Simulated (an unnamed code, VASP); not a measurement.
# Timings for Rh6: r²SCAN

The system is a slab of composition Rh6. A relaxation of the atoms at the r²SCAN level (6 atoms, 15×15×1 k mesh) took 68 min in VASP, with 1 MPI rank on an Intel Xeon.

Starting cell: 6 atoms, edges of 2.687, 2.687 and 25.969 Å, angles of 90°, 90° and 120°. Relaxation of the atoms, run with VASP 6.6.1. Settings: plane waves to 520 eV with PAW (Rh_pv); a 15×15×1 k mesh; no spin polarisation. r²SCAN took 68 min with 1 MPI rank on an Intel Xeon. Result: no gap.

The time of r²SCAN includes a first step with PBE, which took 4.0 min.

Another structure of this composition, at the start: 6 atoms, edges of 2.654, 2.654 and 25.836 Å, angles of 90°, 90° and 120°. Relaxation of the atoms, computed with the unnamed code. Further output: fields on a grid. Settings: plane waves to 420 eV with PAW; a 15×15×1 k mesh; no spin polarisation; LDA. Result: no gap.

Each step of the r²SCAN run was launched with `mpirun -np 1 vasp_std > vasp.out`.

Each time is the wall time of a single run on a shared host, where other jobs can slow it. Results belong to these settings; their convergence is not shown here.
